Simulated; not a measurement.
# Timings for MgNHTe: PBE, CCSD(T) and more

MgNHTe has 4 atoms, and is taken here as neutral and with spin multiplicity 1. A run at the CCSD(T)/def2-TZVPP level (127 basis functions) took 17 s, on 2 threads of an Arm Neoverse V2. Every run below took under a minute.

Neighbour distances: Mg–Te 2.80 Å, N–Te 1.92 Å, Mg–N 2.01 Å, Mg–H 1.69 Å. Single points, run with an electronic-structure code. Settings: def2-TZVPP (127 functions); core potential. Each run used 2 threads of an Arm Neoverse V2.

| Method | Energy (hartree) | Correlation energy (hartree) | HOMO–LUMO gap (eV) | Wall time | Notes |
| --- | --- | --- | --- | --- | --- |
| PBE-D4 | −523.22003 | – | – | 3.1 s |  |
| r²SCAN-D4 | −523.45346 | – | – | 6.0 s |  |
| B3LYP-D4 | −523.52303 | – | – | 1.9 s |  |
| PBE0-D4 | −523.24388 | – | 1.94 | 1.9 s |  |
| ωB97M-V | −523.34533 | – | – | 18 s |  |
| CCSD(T) | −522.46774 | −0.88859 | – | 17 s | 6 frozen orbitals |

On like hardware and at like settings, r²SCAN-D4 took about 1.9 times as long as PBE-D4, ωB97M-V about 5.6 times and CCSD(T) about 5.5 times.

The CCSD(T) run was launched with `dft run in.yaml --threads 2 --pin off --events-out ev --progress --plain --max-ram 4352MiB`.

Each time is the wall time of a single run on a host shared with other jobs, which makes it rough. The times of the program are those of a development build of December 2026. Unless noted, its times include a search for a lower state from other starts. The results hold for the settings shown, and need not be converged.
